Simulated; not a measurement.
# Timings for SrCd2: PBE and r²SCAN

The system is a crystal of composition SrCd2. A relaxation of cell and atoms at the r²SCAN level (6 atoms, 10×10×10 k mesh) took 2.2 min, on 4 threads of an Intel Xeon Platinum 8488C (Sapphire Rapids).

Starting cell: 6 atoms, space group Imma, edges of 6.386 Å, angles of 133.1°, 101.7° and 96.5°, 29.02 Å³ per atom. Relaxations of cell and atoms, computed with an electronic-structure code. Settings: a 10×10×10 k mesh; no spin polarisation.

| Method | Basis | Relaxed volume (Å³/atom) | Gap (eV) | Wall time | Hardware |
| --- | --- | --- | --- | --- | --- |
| PBE | PAW, 420 eV | 29.87 | none | 11 min | 1 thread, Intel Xeon at 2.5 GHz (Skylake/Cascade Lake) |
| r²SCAN | PAW, 500 eV | 29.01 | none | 2.2 min | 4 threads, Intel Xeon Platinum 8488C (Sapphire Rapids) |

No ratio is drawn from the two times, since the runs differ in hardware and settings.

The r²SCAN run was launched with `dft run input.yaml --threads 4 --pin off --max-ram 8192MiB --backend cpu --events-out ev --progress --plain --runs-dir out`.

Times are wall-clock times, each measured once on a host shared with other jobs, which makes it rough. The times of the program are those of a development build of December 2026. The results hold for the settings shown, and need not be converged.
